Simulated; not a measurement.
# C8H14OSn: results and run times by method

C8H14OSn has 24 atoms, and is taken here as neutral and with spin multiplicity 3, which need not be its ground state. A run at the PBE0-D4/def2-TZVP level (413 basis functions) took 6.0 s, on one NVIDIA H100 GPU and 2 threads of an AMD EPYC 7R13 (Zen 3). Every run below took under a minute.

Neighbour distances include: Sn–O 2.01 Å, Sn–C 2.13 to 2.15 Å, C–O 1.41 Å, C–C 1.34 to 1.52 Å. Single points, run with an electronic-structure code. Settings: def2-TZVP (413 functions); unrestricted; no search from other starts; density fitting; core potential. Hardware for each run: one NVIDIA H100 GPU and 2 threads of an AMD EPYC 7R13 (Zen 3).
- PBE-D4 (started from an earlier run): 6.0 s; energy −602.21342 hartree
- r²SCAN-D4 (started from an earlier run): 11 s; energy −602.57005 hartree
- PBE0-D4: 6.0 s; energy −602.26207 hartree

No ratio to PBE-D4 is drawn for r²SCAN-D4 or PBE0-D4, because of different settings or a start from an earlier run.

The PBE0-D4 run was launched with `dft run in.yaml --threads 2 --pin off --events-out ev --progress --plain --max-ram 32768MiB --backend cuda --devices 0, --max-vram 18GiB`.

Times are wall-clock times, each measured once on a host shared with other jobs, which makes it rough. Other jobs may have used the GPU too. The program was a development build of December 2026, and later builds may differ in speed. The results hold for the settings shown, and need not be converged.
